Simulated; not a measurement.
# What PBE and CCSD(T) cost for CH3AlSi2

CH3AlSi2 has 7 atoms, and is taken here as neutral and with spin multiplicity 1. A run at the CCSD(T)/def2-TZVPP level (199 basis functions) finished in 38 s, on 2 threads of an Arm Neoverse V1. Every run below took under a minute.

Neighbour distances include: Si–Si 2.38 Å, Al–Si 2.41 to 2.71 Å, Si–C 1.76 Å, Al–C 1.89 Å. Single points, run with an electronic-structure code. Settings: def2-TZVPP (199 functions). Each run used 2 threads of an Arm Neoverse V1.

| Method | Energy (hartree) | Correlation energy (hartree) | HOMO–LUMO gap (eV) | Wall time | Notes |
| --- | --- | --- | --- | --- | --- |
| PBE-D4 | −860.82546 | – | – | 2.7 s |  |
| r²SCAN-D4 | −861.19344 | – | – | 5.5 s |  |
| B3LYP-D4 | −861.36665 | – | – | 3.4 s |  |
| PBE0-D4 | −860.89435 | – | 3.46 | 3.8 s |  |
| ωB97M-V | −861.21204 | – | – | 12 s |  |
| CCSD(T) | −859.87304 | −0.53771 | – | 38 s | 16 frozen orbitals |

At the same numerical settings on the same kind of machine, r²SCAN-D4 took about 2.1 times as long as PBE-D4, ωB97M-V about 4.5 times and CCSD(T) about 14 times.

The CCSD(T) run was launched with `dft run in.yaml --threads 2 --pin off --events-out ev --progress --plain --max-ram 4352MiB`.

Times are wall-clock times, each measured once on a host shared with other jobs, which makes it rough. The times of the program are those of a development build of December 2026. Unless noted, its times include a search for a lower state from other starts. The results hold for the settings shown, and need not be converged.
